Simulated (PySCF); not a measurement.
# C6H13O2: results and run times by method

C6H13O2 (SMILES CC(C)(C)COC[O-]) has 21 atoms, and is taken here with a charge of −1 and with spin multiplicity 1. An NMR calculation at the PBE0/pcSseg-1 level (201 basis functions) took 31 s in PySCF, on 1 thread of an Arm Neoverse V1. Every run below took under a minute.

Neighbour distances: C–O 1.28 to 1.57 Å, C–C 1.53 to 1.55 Å, C–H 1.10 to 1.14 Å. NMR calculation, computed with PySCF 2.14.0 (with in-house routines). Settings: pcSseg-1 (201 functions); density fitting. PBE0 took 31 s on 1 thread of an Arm Neoverse V1. Result: mean C shielding 135.4 ppm, mean H shielding 29.24 ppm, HOMO–LUMO gap 4.90 eV.

The geometry is the same as above. Single point, run with PySCF 2.14.0 (with in-house routines). Settings: ma-def2-SVP (209 functions); density fitting. ωB97X-D3(BJ) took 17 s on 1 thread of an Arm Neoverse V1. Result: energy −386.81872 hartree, HOMO–LUMO gap 7.12 eV.

Times are wall-clock times, each measured once on a shared host, where other jobs can slow it. The results hold for the settings shown, and need not be converged.
